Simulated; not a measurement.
# How long does PBE0 take for CH8O2Si3?

CH8O2Si3 (SMILES [SiH3][SiH]1CO[SiH2]O1) has 14 atoms, and is taken here as neutral and with spin multiplicity 3, which need not be its ground state. A run at the PBE0/def2-SVPD level (202 basis functions) took 15 s, on 4 threads of an Arm Neoverse V1. Every run below took under a minute.

Neighbour distances include: Si–Si 2.35 Å, Si–O 1.69 to 1.70 Å, Si–C 1.94 Å, C–O 1.43 Å. Single point, computed with an electronic-structure code. Settings: def2-SVPD (202 functions); unrestricted. PBE0 took 15 s on 4 threads of an Arm Neoverse V1. Result: energy −1060.76581 hartree.

Another geometry was used too. Neighbour distances include: Si–Si 2.29 Å, Si–O 1.62 to 1.64 Å, Si–C 1.94 Å, C–O 1.42 Å. Single point, computed with an electronic-structure code. Settings: def2-SVP (136 functions); unrestricted; no search from other starts. r²SCAN-D4 took 4.8 s on 4 threads of an Arm Neoverse V1. Result: energy −1061.13483 hartree.

The PBE0/def2-SVPD run was launched with `dft run input.yaml --threads 4 --pin off --max-ram 7830MiB --events-out events.jsonl --progress --plain --runs-dir runs`.

Each time is the wall time of a single run on a host shared with other jobs, which makes it rough. The program was a development build of December 2026, and later builds may differ in speed. Unless noted, its times include a search for a lower state from other starts. The results hold for the settings shown, and need not be converged.
